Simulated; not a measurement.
# Timings for C6H9NO: r²SCAN, CCSD(T) and more

C6H9NO (SMILES NC1=C(O)CCC=C1) has 17 atoms, and is taken here as neutral and with spin multiplicity 1. A run at the CCSD(T)/def2-SVP level (157 basis functions) took 2.4 min, on 2 threads of an Intel Xeon at 2.5 GHz (Skylake/Cascade Lake).

Neighbour distances include: C–O 1.38 Å, C–N 1.41 Å, C–C 1.36 to 1.54 Å, O–H 0.97 Å. Single points, computed with an electronic-structure code. Each one ran with 2 threads of an Intel Xeon at 2.5 GHz (Skylake/Cascade Lake).

| Method | Basis | Energy (hartree) | Correlation energy (hartree) | Wall time | Notes |
| --- | --- | --- | --- | --- | --- |
| MP2 | def2-TZVPP (374 functions) | −363.28336 | −1.42716 | 57 s | 8 frozen orbitals |
| CCSD(T) | def2-SVP (157 functions) | −362.71556 | −1.26791 | 2.4 min | 8 frozen orbitals |

No ratio is drawn from the two times, since the runs differ in settings.

Another geometry was used too. Neighbour distances include: C–O 1.38 Å, C–N 1.40 Å, C–C 1.33 to 1.53 Å, O–H 0.96 Å. Single point, computed with an electronic-structure code. Settings: def2-SVP (157 functions); no search from other starts. r²SCAN-D4 took 6.9 s on 2 threads of an Intel Xeon at 2.5 GHz (Skylake/Cascade Lake). Result: energy −363.52500 hartree, HOMO–LUMO gap 3.06 eV.

The CCSD(T)/def2-SVP run was launched with `dft run input.yaml --threads 2 --pin off --max-ram 5220MiB --events-out events.jsonl --progress --plain --runs-dir runs`.

Times are wall-clock times, each measured once on a host shared with other jobs, which makes it rough. The times of the program are those of a development build of December 2026. Unless noted, its times include a search for a lower state from other starts. The results hold for the settings shown, and need not be converged.
